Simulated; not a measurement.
How long does CCSD(T) take for C3H4OS?

C3H4OS (SMILES O=C1CSC1) has 9 atoms, and is taken here as neutral and with spin multiplicity 1. A run at the CCSD(T)/def2-TZVPP level (222 basis functions) took 2.3 min, on 2 threads of an Arm Neoverse V1.

Neighbour distances: C–S 1.83 Å, C–O 1.19 Å, C–C 1.52 Å, C–H 1.09 Å. Single points, run with an electronic-structure code. Each one ran with 2 threads of an Arm Neoverse V1.

Method     Basis                       Energy (hartree)  Correlation energy (hartree)  HOMO–LUMO gap (eV)  Dipole (D)  Wall time  Notes
LDA        def2-TZVPP (222 functions)  −587.22402        –                             3.24                –           1.6 s
BLYP-D4    def2-TZVPP (222 functions)  −590.15625        –                             3.37                –           2.8 s
B97M-V     def2-TZVPP (222 functions)  −590.08396        –                             4.08                –           12 s
r²SCAN-D4  def2-TZVPP (222 functions)  −590.07167        –                             3.86                0.85        7.0 s      also forces
HSE06-D4   def2-TZVPP (222 functions)  −589.83486        –                             5.00                –           4.1 s
PBE0-D4    def2-TZVPP (222 functions)  −589.85256        –                             5.79                –           3.8 s
ωB97X-V    def2-TZVPP (222 functions)  −590.08574        –                             10.58               –           11 s
PBE-QIDH   def2-TZVPP (222 functions)  −589.72827        –                             –                   –           7.5 s      9 frozen orbitals
MP2        def2-QZVPP (418 functions)  −589.35370        −0.94816                      –                   –           29 s       9 frozen orbitals
RPA@PBE    def2-TZVPP (222 functions)  −589.74429        −1.41645                      –                   –           7.5 s      9 frozen orbitals
CCSD(T)    def2-TZVPP (222 functions)  −589.34436        −0.95848                      –                   –           2.3 min    9 frozen orbitals

On like hardware and at like settings, PBE-QIDH/def2-TZVPP took about 4.7 times as long as LDA/def2-TZVPP, RPA@PBE/def2-TZVPP about 4.7 times and CCSD(T)/def2-TZVPP about 88 times. No ratio to LDA/def2-TZVPP is drawn for r²SCAN-D4/def2-TZVPP or MP2/def2-QZVPP, since the runs differ in settings.

The CCSD(T)/def2-TZVPP run was launched with:
    dft run in.yaml --threads 2 --pin off --events-out ev --progress --plain --max-ram 4352MiB

Times are wall-clock times, each measured once on a shared host, where other jobs can slow it. The times of the program are those of a development build of December 2026. Unless noted, its times include a search for a lower state from other starts. Results belong to these settings; their convergence is not shown here.
